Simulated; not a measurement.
# C3H7NO: results and run times by method

C3H7NO (SMILES CC(N)=CO) has 12 atoms, and is taken here as neutral and with spin multiplicity 1. A geometry optimisation at the PBE0-D4/cc-pVDZ level (105 basis functions) took 38 s, on 2 threads of an Intel Xeon Platinum 8488C (Sapphire Rapids). Every run below took under five minutes.

Neighbour distances at the start include: C–O 1.32 Å, C–N 1.37 Å, C–C 1.33 to 1.44 Å, O–H 0.98 Å. Geometry optimisations, run with an electronic-structure code.

| Method | Basis | Energy (hartree) | Dipole (D) | Wall time | Hardware |
| --- | --- | --- | --- | --- | --- |
| BHLYP-D4 | 6-31G* (89 functions) | −248.33435 | 2.57 | 75 s | 1 thread, Arm Neoverse V1 |
| PBE0-D4 | cc-pVDZ (105 functions) | −248.22234 | 2.41 | 38 s | 2 threads, Intel Xeon Platinum 8488C (Sapphire Rapids) |

No ratio is drawn from the two times, since the runs differ in hardware and settings.

The PBE0-D4/cc-pVDZ run was launched with `dft run input.yaml --threads 2 --pin off --max-ram 3072MiB --backend cpu --events-out ev --progress --plain --runs-dir out`.

Each time is the wall time of a single run on a host shared with other jobs, which makes it rough. The times of the program are those of a development build of December 2026. Unless noted, its times include a search for a lower state from other starts. The results hold for the settings shown, and need not be converged.
